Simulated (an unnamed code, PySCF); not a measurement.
# Timings for C6H10: BLYP, CCSD(T) and more

C6H10 (SMILES C1=CCCCC1) has 16 atoms, and is taken here as neutral and with spin multiplicity 1. A run at the CCSD(T)/def2-TZVPP level (326 basis functions) needed 25 s in the unnamed code, on one NVIDIA H100 GPU and 2 threads of an AMD EPYC 7R13 (Zen 3).

Neighbour distances: C–C 1.33 to 1.52 Å, C–H 1.09 to 1.10 Å. Single points, computed with the unnamed code. Each one ran with one NVIDIA H100 GPU and 2 threads of an AMD EPYC 7R13 (Zen 3).

| Method | Basis | Energy (hartree) | Correlation energy (hartree) | HOMO–LUMO gap (eV) | Dipole (D) | Wall time | Notes |
| --- | --- | --- | --- | --- | --- | --- | --- |
| BLYP-D4 | def2-TZVPP (326 functions) | −234.62484 | – | 5.35 | – | 15 s |  |
| revPBE-D4 | def2-TZVPP (326 functions) | −234.70131 | – | 5.41 | – | 12 s |  |
| B97M-V | def2-TZVPP (326 functions) | −234.74233 | – | 5.87 | – | 13 s |  |
| r²SCAN-D4 | def2-TZVPP (326 functions) | −234.58671 | – | 5.83 | 0.38 | 9.0 s | also forces |
| HSE06-D4 | def2-TZVPP (326 functions) | −234.43811 | – | 6.71 | – | 15 s |  |
| PBE0-D4 | def2-TZVPP (326 functions) | −234.45369 | – | 7.50 | – | 14 s |  |
| r²SCAN0-D4 | def2-TZVPP (326 functions) | −234.57003 | – | 7.79 | – | 18 s |  |
| B2PLYP | def2-TZVPP (326 functions) | −234.50661 | – | – | – | 16 s | 6 frozen orbitals |
| MP2 | def2-QZVPP (642 functions) | −234.18331 | −1.06848 | – | – | 42 s | 6 frozen orbitals |
| RPA@PBE | def2-TZVPP (326 functions) | −234.71939 | −1.66977 | – | – | 14 s | 6 frozen orbitals |
| CCSD(T) | def2-TZVPP (326 functions) | −234.20955 | −1.10516 | – | – | 25 s | 6 frozen orbitals |

No ratio to BLYP-D4/def2-TZVPP is drawn for the higher levels, because of different settings or a GPU on a shared host. A busy host probably lengthened these runs.

Neighbour distances: C–C 1.33 to 1.52 Å, C–H 1.09 to 1.10 Å. NMR calculations, run with PySCF 2.14.0 (with in-house routines). Settings: pcSseg-2 (356 functions); density fitting. Hardware for each run: 1 thread of an Intel Xeon 6975P-C (Granite Rapids).

| Method | Mean C shielding (ppm) | Mean H shielding (ppm) | HOMO–LUMO gap (eV) |
| --- | --- | --- | --- |
| KT3 | 120.3 | 28.85 | 5.33 |
| B97-2 | 120.9 | 28.93 | 7.08 |

The CCSD(T)/def2-TZVPP run was launched with `dft run in.yaml --threads 2 --pin off --events-out ev --progress --plain --max-ram 32768MiB --backend cuda --devices 0, --max-vram 18GiB`.

Times are wall-clock times, each measured once on a shared host, where other jobs can slow it. Other jobs may have used the GPU too. The unnamed code was a development build of December 2026, and later builds may differ in speed. Unless noted, its times include a search for a lower state from other starts. Results belong to these settings; their convergence is not shown here.
